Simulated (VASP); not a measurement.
# AlOF at 2 levels of theory: results, times and hardware

The system is a periodic cell of composition AlOF. A run at the r²SCAN level (36 atoms, 3×3×5 k mesh) finished in 11 min in VASP, with 4 MPI ranks on an Intel Xeon 6975P-C (Granite Rapids).

Cell: 36 atoms, space group Pnma, edges of 9.070, 8.640 and 4.925 Å, angles of 90°, 10.72 Å³ per atom. Single points with forces, stress and field gradients, computed with VASP 6.6.1. Settings: plane waves to 520 eV with PAW (Al, F, O); a 3×3×5 k mesh; no spin polarisation.

| Method | Gap (eV) | Pressure (GPa) | Largest force (eV/Å) | Wall time | Hardware | Notes |
| --- | --- | --- | --- | --- | --- | --- |
| PBE | 5.25 | 0.3 | 0.066 | 27 min | 1 MPI rank, Intel Xeon (Emerald Rapids) | symmetry off |
| r²SCAN | 6.04 | −5.7 | 0.154 | 11 min | 4 MPI ranks, Intel Xeon 6975P-C (Granite Rapids) |  |

No cost ratio is given, since the runs differ in hardware and settings. From PBE to r²SCAN the gap goes from 5.25 to 6.04 eV. The time of r²SCAN includes a first step with PBE, which took 3.1 min.

Each step of the r²SCAN run was launched with `mpirun -np 4 vasp_std > vasp.out`.

Times are wall-clock times, each measured once on a host shared with other jobs, which makes it rough. Gaps are read on the k mesh, which can miss the band edges. The results hold for the settings shown, and need not be converged.
